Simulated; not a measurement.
# The cost of calculations on W23CuS48

The system is a supercell of composition W23CuS48 with a charge of −3 per cell. A run at the HSE06 level (72 atoms, 1×1×1 shifted k mesh) finished in 40 s, on one NVIDIA H100 GPU and 4 threads of an AMD EPYC 7R13 (Zen 3), building on an earlier run. Every run below took under a minute.

Cell: 72 atoms, edges of 10.833, 10.833 and 12.165 Å, angles of 90°, 90° and 120°, 17.17 Å³ per atom. Single points with forces, run with an electronic-structure code. Settings: no spin polarisation. Each run used one NVIDIA H100 GPU and 4 threads of an AMD EPYC 7R13 (Zen 3).
- PBE (plane waves to 420 eV with PAW (an earlier set); 2×2×2 shifted mesh; started from an earlier run; also populations and analysis of states): 12 s; gap 0.13 eV, largest force 0.155 eV/Å
- r²SCAN (plane waves to 500 eV with PAW (an earlier set); 2×2×2 shifted mesh): 9.0 s; gap 0.18 eV, largest force 0.315 eV/Å
- HSE06 (plane waves to 420 eV with PAW (an earlier set); 1×1×1 shifted mesh; started from an earlier run; also populations and analysis of states): 40 s; gap 0.62 eV, largest force 0.537 eV/Å

No ratio to PBE is drawn for r²SCAN or HSE06, since the runs differ in settings.

Each time is the wall time of a single run on a host shared with other jobs, which makes it rough. Other jobs may have used the GPU too. The program was a development build of December 2026, and later builds may differ in speed. Gaps lie between the cell's highest filled and lowest empty level on the k mesh. The results hold for the settings shown, and need not be converged.
